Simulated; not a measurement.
# How long does r²SCAN take for CaN2?

The system is a crystal of composition CaN2. A relaxation of cell and atoms at the r²SCAN level (3 atoms, 18×18×18 k mesh) took 2.1 min, on 1 thread of an Arm Neoverse V1.

Starting cell: 3 atoms, space group I4/mmm, edges of 3.914 Å, angles of 125.6°, 125.6° and 80.6°, 12.75 Å³ per atom. Relaxations of cell and atoms, run with an electronic-structure code. Settings: an 18×18×18 k mesh; no spin polarisation. Each one ran with 1 thread of an Arm Neoverse V1.

| Method | Basis | Relaxed volume (Å³/atom) | Gap (eV) | Wall time |
| --- | --- | --- | --- | --- |
| PBE | PAW, 420 eV | 12.99 | none | 2.8 min |
| r²SCAN | PAW, 500 eV | 12.65 | none | 2.1 min |

No ratio is drawn from the two times, since the runs differ in settings.

The r²SCAN run was launched with `dft run input.yaml --threads 1 --pin off --max-ram 2560MiB --backend cpu --events-out ev --progress --plain --runs-dir out`.

Each time is the wall time of a single run on a host shared with other jobs, which makes it rough. The program was a development build of December 2026, and later builds may differ in speed. Results belong to these settings; their convergence is not shown here.
